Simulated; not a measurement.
What PBE and HSE06 cost for Ge5SiN8

The system is a crystal of composition Ge5SiN8. A run at the HSE06 level (14 atoms, 2×6×2 k mesh) needed 85 s, on one NVIDIA H100 GPU and 2 threads of an AMD EPYC 7R13 (Zen 3). Every run below took under five minutes.

Cell: 14 atoms, space group Pm, edges of 7.973, 3.050 and 7.980 Å, angles of 90°, 120.1° and 90°, 11.99 Å³ per atom. Single points with forces, stress and bands on a path, computed with an electronic-structure code. Settings: no spin polarisation. Each run used one NVIDIA H100 GPU and 2 threads of an AMD EPYC 7R13 (Zen 3).

Method  Basis        k mesh  Gap (eV)  Pressure (GPa)  Largest force (eV/Å)  Wall time
PBE     PAW, 420 eV  4×8×4   2.58      6.3             0.142                 9.6 s
r²SCAN  PAW, 500 eV  4×8×4   3.07      0.0             0.002                 21 s
HSE06   PAW, 420 eV  2×6×2   4.10      −0.6            0.066                 85 s
PBE0    PAW, 420 eV  2×6×2   4.84      −0.8            0.068                 97 s

No ratio to PBE is drawn for r²SCAN, HSE06 or PBE0, since the runs differ in settings.

Starting cell: 14 atoms, space group Pm, edges of 8.060, 3.081 and 8.040 Å, angles of 90°, 120° and 90°, 12.36 Å³ per atom. Relaxation of cell and atoms, run with an electronic-structure code. Further output: fields on a grid. Settings: plane waves to 500 eV with PAW; a 4×8×4 k mesh; no spin polarisation. r²SCAN took 23 s on one NVIDIA H100 GPU and 2 threads of an AMD EPYC 7R13 (Zen 3). Result: relaxed volume 11.99 Å³/atom, gap 3.07 eV.

Times are wall-clock times, each measured once on a host shared with other jobs, which makes it rough. Other jobs may have used the GPU too. The times of the program are those of a development build of December 2026. Gaps are read on the k mesh, which can miss the band edges. Results belong to these settings; their convergence is not shown here.
